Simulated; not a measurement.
# How long does RPA@PBE take for PtSn2?

PtSn2 has 3 atoms, and is taken here as neutral and with spin multiplicity 5, which need not be its ground state. A run at the RPA@PBE/def2-TZVP level (140 basis functions) took 6.0 s, on 4 threads of an Arm Neoverse V1, building on an earlier run. Every run below took under a minute.

Neighbour distances: Pt–Sn 2.49 Å. Single points, run with an electronic-structure code. Settings: def2-TZVP (140 functions); unrestricted; no search from other starts; core potential; started from an earlier run. Each run used 4 threads of an Arm Neoverse V1.

| Method | Energy (hartree) | Correlation energy (hartree) | Wall time | Notes |
| --- | --- | --- | --- | --- |
| BLYP-D4 | −547.86313 | – | 2.6 s |  |
| PBE-D4 | −548.01409 | – | 2.3 s |  |
| B97M-V | −547.91966 | – | 12 s |  |
| r²SCAN-D4 | −548.17218 | – | 6.5 s |  |
| HSE06-D4 | −547.95858 | – | 3.9 s |  |
| PBE0-D4 | −547.95995 | – | 4.2 s |  |
| ωB97X-V | −547.83331 | – | 36 s |  |
| MP2 | −546.17353 | −1.04475 | 4.6 s | 8 frozen orbitals |
| RPA@PBE | −546.44777 | −1.38058 | 6.0 s | 8 frozen orbitals |

No ratio to PBE-D4 is drawn for the higher levels, because of a start from an earlier run.

The RPA@PBE run was launched with `dft run in.yaml --threads 4 --pin off --events-out ev --progress --plain --max-ram 3916MiB`.

Times are wall-clock times, each measured once on a shared host, where other jobs can slow it. The times of the program are those of a development build of December 2026. Results belong to these settings; their convergence is not shown here.
